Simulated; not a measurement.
# The cost of calculations on C26H18

C26H18 has 44 atoms, and is taken here with a charge of +1 and with spin multiplicity 2. A run at the PBE0-D4/def2-TZVP level (914 basis functions) finished in 71 s, on one NVIDIA H100 GPU and 2 threads of an AMD EPYC 7R13 (Zen 3). Every run below took under five minutes.

Neighbour distances: C–C 1.24 to 1.55 Å, C–H 1.11 Å. Single points, run with an electronic-structure code. Settings: def2-TZVP (914 functions); unrestricted; no search from other starts; density fitting. Hardware for each run: one NVIDIA H100 GPU and 2 threads of an AMD EPYC 7R13 (Zen 3).

| Method | Energy (hartree) | Wall time | Notes |
| --- | --- | --- | --- |
| BLYP-D4 | −1000.99215 | 13 s | started from an earlier run |
| PBE-D4 | −1000.00940 | 17 s | started from an earlier run |
| PBE0-D4 | −1000.01373 | 71 s |  |

No ratio to PBE-D4 is drawn for PBE0-D4, since the runs differ in settings.

The PBE0-D4 run was launched with `dft run in.yaml --threads 2 --pin off --events-out ev --progress --plain --max-ram 32768MiB --backend cuda --devices 0, --max-vram 18GiB`.

Each time is the wall time of a single run on a host shared with other jobs, which makes it rough. Other jobs may have used the GPU too. The times of the program are those of a development build of December 2026. Results belong to these settings; their convergence is not shown here.
